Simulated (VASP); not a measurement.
# How long does HSE06 take for MnO?

The system is a crystal of composition MnO. A run at the HSE06 level (4 atoms, 3×3×3 k mesh) took 17 min in VASP, with 1 MPI rank on an Intel Xeon.

Cell: 4 atoms, space group P4/nmm, edges of 3.900, 3.900 and 3.071 Å, angles of 90°, 11.67 Å³ per atom. Single point with forces, stress and populations, run with VASP 6.6.1. Settings: plane waves to 600 eV with PAW (Mn_pv, O); a 6×6×4 k mesh; spin-polarised. PBEsol took 70 s with 1 MPI rank on an AMD EPYC 7R13 (Zen 3). Result: no gap, pressure 0.6 GPa, net moment 7.35 μB.

A busy host probably lengthened the run of PBEsol.

Another cell: 4 atoms, space group P4/nmm, edges of 3.263, 3.263 and 4.151 Å, angles of 90°, 11.05 Å³ per atom. Single point with forces, stress and populations, run with VASP 6.6.1. Settings: plane waves to 520 eV with PAW (Mn_pv, O); a 3×3×3 k mesh; spin-polarised. HSE06 took 17 min with 1 MPI rank on an Intel Xeon. Result: no gap, pressure 37.3 GPa, largest force 0.510 eV/Å, net moment 8.02 μB.

The forces show that the atoms are well away from equilibrium. The time of HSE06 includes a first step with PBE, which took 12 s.

Each step of the HSE06 run was launched with `mpirun -np 1 vasp_std > vasp.out`.

Each time is the wall time of a single run on a shared host, where other jobs can slow it. The 3×3×3 and 6×6×4 meshes are coarse, and a denser one would cost more. Results belong to these settings; their convergence is not shown here.
